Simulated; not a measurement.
# SnSiHClF: results and run times by method

SnSiHClF (SMILES F[SiH]=[Sn-][Cl]) has 5 atoms, and is taken here with a charge of −1 and with spin multiplicity 1. A run at the CCSD(T)/def2-SVPD level (114 basis functions) took 7.5 s, on 2 threads of an Intel Xeon 6975P-C (Granite Rapids). Every run below took under ten seconds.

Neighbour distances: Sn–Cl 2.57 Å, Sn–Si 2.48 Å, Si–F 1.69 Å, Si–H 1.51 Å. Single points, run with an electronic-structure code. Settings: core potential. Hardware for each run: 2 threads of an Intel Xeon 6975P-C (Granite Rapids).

| Method | Basis | Energy (hartree) | Correlation energy (hartree) | HOMO–LUMO gap (eV) | Wall time | Notes |
| --- | --- | --- | --- | --- | --- | --- |
| PBE0 | def2-TZVPD (194 functions) | −1064.29965 | – | 3.19 | 3.6 s | also forces |
| MP2 | def2-TZVPPD (212 functions) | −1062.88297 | −0.88585 | – | 5.4 s | 15 frozen orbitals |
| CCSD(T) | def2-SVPD (114 functions) | −1062.22798 | −0.60957 | – | 7.5 s | 15 frozen orbitals |

No ratio to PBE0/def2-TZVPD is drawn for MP2/def2-TZVPPD or CCSD(T)/def2-SVPD, since the runs differ in settings.

Another geometry was used too. Neighbour distances: Sn–Cl 2.55 Å, Sn–Si 2.39 Å, Si–F 1.66 Å, Si–H 1.49 Å. Single point, computed with an electronic-structure code. Settings: def2-SVPD (114 functions); no search from other starts; core potential. r²SCAN-D4 took 1.0 s on 2 threads of an Intel Xeon 6975P-C (Granite Rapids). Result: energy −1064.26932 hartree, HOMO–LUMO gap 2.14 eV.

The CCSD(T)/def2-SVPD run was launched with `dft run input.yaml --threads 2 --pin off --max-ram 4350MiB --events-out events.jsonl --progress --plain --runs-dir runs`.

Times are wall-clock times, each measured once on a shared host, where other jobs can slow it. The times of the program are those of a development build of December 2026. Unless noted, its times include a search for a lower state from other starts. Results belong to these settings; their convergence is not shown here.
